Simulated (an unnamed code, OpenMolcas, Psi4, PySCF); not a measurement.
# How long does CCSD(T) take for C2HF3?

C2HF3 (SMILES FC=C(F)F) has 6 atoms, and is taken here as neutral and with spin multiplicity 3, which need not be its ground state. A run at the CCSD(T)/def2-SVPD level (117 basis functions) needed 6.1 min in the unnamed code, on 1 thread of an Arm Neoverse V1.

Neighbour distances: C–F 1.31 to 1.33 Å, C–C 1.32 Å, C–H 1.08 Å. Single points, run with the unnamed code. Settings: def2-SVPD (117 functions); unrestricted. Each one ran with 1 thread of an Arm Neoverse V1.

| Method | Energy (hartree) | Correlation energy (hartree) | Wall time | Notes |
| --- | --- | --- | --- | --- |
| PBE | −375.48959 | – | 15 s |  |
| SVWN5 | −373.27654 | – | 8.1 s |  |
| r²SCAN | −375.69026 | – | 24 s |  |
| HF | −374.15579 | – | 15 s |  |
| B3LYP | −375.85753 | – | 15 s |  |
| BHLYP | −375.69851 | – | 17 s |  |
| PBE0 | −375.48736 | – | 16 s |  |
| MP2 | −374.95373 | −0.79794 | 15 s | 5 frozen orbitals |
| CCSD(T) | −375.00181 | −0.84602 | 6.1 min | 5 frozen orbitals |

No ratio to PBE is drawn for the higher levels, because of different settings or searches for a lower state. MP2 gives 94 % of the correlation energy of CCSD(T).

The geometry is the same as above. Single points, computed with Psi4 1.11. Settings: def2-SVPD (117 functions); unrestricted.

| Method | Energy (hartree) | Correlation energy (hartree) | Dipole (D) | Notes |
| --- | --- | --- | --- | --- |
| PBE | −375.48959 | – | 0.99 | also forces |
| TPSS | −375.89391 | – | 1.07 | also forces |
| HF | −374.15579 | – | 1.57 |  |
| BHLYP | −375.69851 | – | 1.36 | also forces |
| B2PLYP | −375.56071 | – | – | 5 frozen orbitals; density fitting for correlation |
| MP2 | −374.95373 | −0.79794 | – | 5 frozen orbitals |
| MP3 | −374.96525 | −0.80946 | – | 5 frozen orbitals |

No ratio to PBE is drawn for the higher levels, since the runs differ in hardware or settings.

The geometry is the same as above. Single points, computed with PySCF 2.14.0. Settings: def2-SVPD (117 functions); unrestricted.

| Method | Energy (hartree) | Dipole (D) | Notes |
| --- | --- | --- | --- |
| PBE | −375.48959 | 0.99 |  |
| r²SCAN | −375.69026 | 1.14 |  |
| PBE0 | −375.48736 | 1.19 |  |
| B2PLYP | −375.56067 | – | 5 frozen orbitals |

The geometry is the same as above. Single points, run with OpenMolcas 26.06. Settings: def2-SVPD (117 functions); unrestricted. Hardware for each run: 1 thread of an Arm Neoverse V1.

| Method | Energy (hartree) | Dipole (D) |
| --- | --- | --- |
| PBE | −375.48959 | 0.99 |
| r²SCAN | −375.69026 | 1.14 |
| HF | −374.15579 | 1.57 |
| PBE0 | −375.48736 | 1.19 |

The CCSD(T) run was launched with `dft run job.yaml --threads 1 --pin off --max-ram 3480MiB --events-out events.jsonl --progress --plain --runs-dir runs`.

Each time is the wall time of a single run on a shared host, where other jobs can slow it. The unnamed code was a development build of December 2026, and later builds may differ in speed. Unless noted, its times include a search for a lower state from other starts. The results hold for the settings shown, and need not be converged.
